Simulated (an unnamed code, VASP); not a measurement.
What HSE06 cost for In10Al6Sb6As10

The system is an interface cell of composition In10Al6Sb6As10. A run at the HSE06 level (32 atoms, 4×3×1 k mesh) took 41 s in the unnamed code, on one NVIDIA GB200 GPU and 8 threads of an Arm Neoverse V2.

Cell: 32 atoms, edges of 4.354, 6.157 and 34.357 Å, angles of 90°. Single point with forces, populations and analysis of states, computed with the unnamed code. Settings: plane waves to 420 eV with PAW; a 4×3×1 k mesh; no spin polarisation. HSE06 took 41 s on one NVIDIA GB200 GPU and 8 threads of an Arm Neoverse V2. Result: gap 0.69 eV, largest force 0.036 eV/Å.

The cell is the same as above. Single point with forces, stress and fields on a grid, run with VASP 6.6.1. Settings: plane waves to 400 eV with PAW (Al, As, In_d, Sb); a 6×4×1 k mesh; no spin polarisation. Result: gap 0.06 eV, largest force 0.024 eV/Å.

The HSE06 run was launched with:
    dft run in.yaml --threads 8 --pin off --max-ram 118750MiB --runs-dir r --events-out ev --progress --plain --backend cuda --devices 0, --max-vram 170GiB

Each time is the wall time of a single run on a host shared with other jobs, which makes it rough. Other jobs may have used the GPU too. The unnamed code was a development build of December 2026, and later builds may differ in speed. Gaps lie between the cell's highest filled and lowest empty level on the k mesh. Results belong to these settings; their convergence is not shown here.
